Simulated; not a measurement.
The cost of calculations on C2H7NSi2

C2H7NSi2 (SMILES C[SiH2][SiH]1C=N1) has 12 atoms, and is taken here as neutral and with spin multiplicity 1. A run at the CCSD(T)/def2-TZVPP level (275 basis functions) needed 2.3 min, on 4 threads of an Arm Neoverse V2. Every run below took under five minutes.

Neighbour distances include: Si–Si 2.33 Å, Si–N 1.82 Å, Si–C 1.80 to 1.87 Å, C–N 1.27 Å. Single points, computed with an electronic-structure code. Hardware for each run: 4 threads of an Arm Neoverse V2.

Method     Basis                       Energy (hartree)  Correlation energy (hartree)  HOMO–LUMO gap (eV)  Dipole (D)  Wall time  Notes
PBE-D4     def2-TZVPP (275 functions)  −713.71873        –                             3.48                1.46        2.4 s      also forces
r²SCAN-D4  def2-TZVPP (275 functions)  −714.05286        –                             3.89                1.51        4.3 s      also forces
PBE0-D4    def2-TZVPP (275 functions)  −713.78385        –                             5.63                –           2.9 s
ωB97M-V    def2-TZVPP (275 functions)  −714.07485        –                             9.56                1.82        11 s       also forces
ωB97X-V    def2-TZVPP (275 functions)  −714.04895        –                             9.89                –           7.5 s
B2PLYP     def2-TZVPP (275 functions)  −713.82208        –                             –                   –           5.5 s      13 frozen orbitals
MP2        def2-QZVPP (521 functions)  −712.99257        −0.82397                      –                   –           22 s       13 frozen orbitals
CCSD(T)    def2-TZVPP (275 functions)  −713.00520        −0.86071                      –                   –           2.3 min    13 frozen orbitals

On like hardware and at like settings, r²SCAN-D4/def2-TZVPP took about 1.8 times as long as PBE-D4/def2-TZVPP, and ωB97M-V/def2-TZVPP about 4.7 times. No ratio to PBE-D4/def2-TZVPP is drawn for the other higher levels, since the runs differ in settings.

The CCSD(T)/def2-TZVPP run was launched with:
    dft run in.yaml --threads 4 --pin off --events-out ev --progress --plain --max-ram 10444MiB

Each time is the wall time of a single run on a shared host, where other jobs can slow it. The program was a development build of December 2026, and later builds may differ in speed. Unless noted, its times include a search for a lower state from other starts. The results hold for the settings shown, and need not be converged.
